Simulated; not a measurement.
# What PBE and HSE06 cost for Hf6ZnO16

The system is a supercell of composition Hf6ZnO16 with a charge of −4 per cell. A run at the HSE06 level (23 atoms, 1×1×1 shifted k mesh) needed 7.6 s, on one NVIDIA H100 GPU and 2 threads of an AMD EPYC 7R13 (Zen 3). Every run below took under ten seconds.

Cell: 23 atoms, edges of 7.471, 6.784 and 7.336 Å, angles of 63.8°, 65.7° and 61.7°, 12.35 Å³ per atom. Single points with forces, run with an electronic-structure code. Settings: no spin polarisation. Each one ran with one NVIDIA H100 GPU and 2 threads of an AMD EPYC 7R13 (Zen 3).
- PBE (plane waves to 420 eV with PAW (an earlier set); 2×2×2 shifted mesh): 1.9 s; gap 2.87 eV, largest force 0.233 eV/Å
- r²SCAN (plane waves to 500 eV with PAW (an earlier set); 1×1×1 shifted mesh): 1.8 s; gap 3.54 eV, largest force 0.340 eV/Å
- HSE06 (plane waves to 420 eV with PAW (an earlier set); 1×1×1 shifted mesh): 7.6 s; gap 5.04 eV, largest force 1.002 eV/Å

No ratio to PBE is drawn for r²SCAN or HSE06, since the runs differ in settings.

Each time is the wall time of a single run on a shared host, where other jobs can slow it. Other jobs may have used the GPU too. The program was a development build of December 2026, and later builds may differ in speed. Gaps lie between the cell's highest filled and lowest empty level on the k mesh. The 1×1×1 mesh is coarse, and a denser one would cost more. The results hold for the settings shown, and need not be converged.
